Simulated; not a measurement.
# What PBE and CCSD(T) cost for CH8BNO

CH8BNO has 12 atoms, and is taken here as neutral and with spin multiplicity 1. A run at the CCSD(T)/def2-TZVPP level (236 basis functions) needed 81 s, on 4 threads of an Arm Neoverse V1. Every run below took under five minutes.

Neighbour distances include: C–O 1.39 Å, B–O 1.43 Å, B–N 1.69 Å, N–H 1.01 to 1.02 Å. The geometry need not be a minimum. Single points, run with an electronic-structure code. Each run used 4 threads of an Arm Neoverse V1.

| Method | Basis | Energy (hartree) | Correlation energy (hartree) | HOMO–LUMO gap (eV) | Wall time | Notes |
| --- | --- | --- | --- | --- | --- | --- |
| BLYP-D4 | def2-TZVPP (236 functions) | −197.79516 | – | – | 1.5 s |  |
| PBE-D4 | def2-TZVPP (236 functions) | −197.60964 | – | – | 1.4 s |  |
| B97M-V | def2-TZVPP (236 functions) | −197.83726 | – | – | 6.5 s |  |
| r²SCAN-D4 | def2-TZVPP (236 functions) | −197.74701 | – | – | 2.9 s |  |
| HF | STO-3G (28 functions) | −194.04929 | – | – | 0.10 s |  |
| B3LYP-D4 | def2-TZVPP (236 functions) | −197.88615 | – | – | 1.8 s |  |
| PBE0-D4 | def2-TZVPP (236 functions) | −197.63102 | – | 7.01 | 1.9 s |  |
| ωB97M-V | def2-TZVPP (236 functions) | −197.76417 | – | – | 6.0 s |  |
| B2PLYP | def2-TZVPP (236 functions) | −197.69829 | – | – | 3.5 s | 4 frozen orbitals |
| MP2 | def2-QZVPP (468 functions) | −197.46410 | −0.82172 | – | 17 s | 4 frozen orbitals |
| RPA@PBE | def2-TZVPP (236 functions) | −197.86033 | −1.27082 | – | 3.8 s | 4 frozen orbitals |
| CCSD(T) | def2-TZVPP (236 functions) | −197.46837 | −0.83580 | – | 81 s | 4 frozen orbitals |

With matching settings and hardware, B2PLYP/def2-TZVPP took about 2.5 times as long as PBE-D4/def2-TZVPP, RPA@PBE/def2-TZVPP about 2.7 times and CCSD(T)/def2-TZVPP about 58 times. No ratio to PBE-D4/def2-TZVPP is drawn for MP2/def2-QZVPP, since the runs differ in settings.

The CCSD(T)/def2-TZVPP run was launched with `dft run in.yaml --threads 4 --pin off --events-out ev --progress --plain --max-ram 9574MiB`.

Each time is the wall time of a single run on a shared host, where other jobs can slow it. The program was a development build of December 2026, and later builds may differ in speed. Unless noted, its times include a search for a lower state from other starts. The results hold for the settings shown, and need not be converged.
